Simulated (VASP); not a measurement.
What PBEsol and HSE06 cost for Zr2MoCS2O2

The system is an interface cell of composition Zr2MoCS2O2. A run at the HSE06 level (8 atoms, 6×6×1 k mesh) finished in 2.5 h in VASP, with 1 MPI rank on an Intel Xeon (Emerald Rapids).

Cell: 8 atoms, edges of 3.234, 3.234 and 25.920 Å, angles of 90°, 90° and 120°. Single points with forces and stress, run with VASP 6.6.1. Settings: no spin polarisation.

Method        Basis                                k mesh   Gap (eV)  Largest force (eV/Å)  Wall time  Hardware                                                 Notes
PBEsol        PAW (C, Mo_sv, O, S, Zr_sv), 520 eV  12×12×1  0.69      0.230                 16 min     1 MPI rank, AMD EPYC (Zen 5)
r²SCAN+rVV10  PAW (C, Mo_sv, O, S, Zr_sv), 580 eV  12×12×1  0.77      0.043                 38 min     1 MPI rank, Intel Xeon Platinum 8488C (Sapphire Rapids)
HSE06         PAW (C, Mo_sv, O, S, Zr_sv), 520 eV  6×6×1    1.21      0.455                 2.5 h      1 MPI rank, Intel Xeon (Emerald Rapids)                  also fields on a grid

No ratio to PBEsol is drawn for r²SCAN+rVV10 or HSE06, since the runs differ in hardware and settings. The times of r²SCAN+rVV10 and HSE06 include a first step with PBE, which took 15 min and 4.3 min.

Each step of the HSE06 run was launched with:
    mpirun -np 1 vasp_std > vasp.out

Times are wall-clock times, each measured once on a shared host, where other jobs can slow it. Gaps lie between the cell's highest filled and lowest empty level on the k mesh. Results belong to these settings; their convergence is not shown here.
